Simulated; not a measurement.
What r²SCAN and PBE0 cost for KSiH3O

KSiH3O has 6 atoms, and is taken here as neutral and with spin multiplicity 3, which need not be its ground state. A run at the PBE0/def2-TZVPD level (146 basis functions) finished in 59 s, on 2 threads of an Arm Neoverse V1. Every run below took under five minutes.

Neighbour distances: K–Si 3.87 Å, K–O 2.28 Å, Si–O 1.59 Å, Si–H 1.51 Å. Single point, computed with an electronic-structure code. Settings: def2-TZVPD (146 functions); unrestricted. PBE0 took 59 s on 2 threads of an Arm Neoverse V1. Result: energy −966.02299 hartree.

Another geometry was used too. Neighbour distances: K–Si 3.89 Å, K–O 2.28 Å, Si–O 1.61 Å, Si–H 1.52 Å. Single point, run with an electronic-structure code. Settings: def2-SVP (71 functions); unrestricted; no search from other starts. r²SCAN-D4 took 5.4 s on 2 threads of an Arm Neoverse V1. Result: energy −966.02623 hartree.

The PBE0/def2-TZVPD run was launched with:
    dft run input.yaml --threads 2 --pin off --max-ram 4350MiB --events-out events.jsonl --progress --plain --runs-dir runs

Times are wall-clock times, each measured once on a host shared with other jobs, which makes it rough. The times of the program are those of a development build of December 2026. Unless noted, its times include a search for a lower state from other starts. Results belong to these settings; their convergence is not shown here.
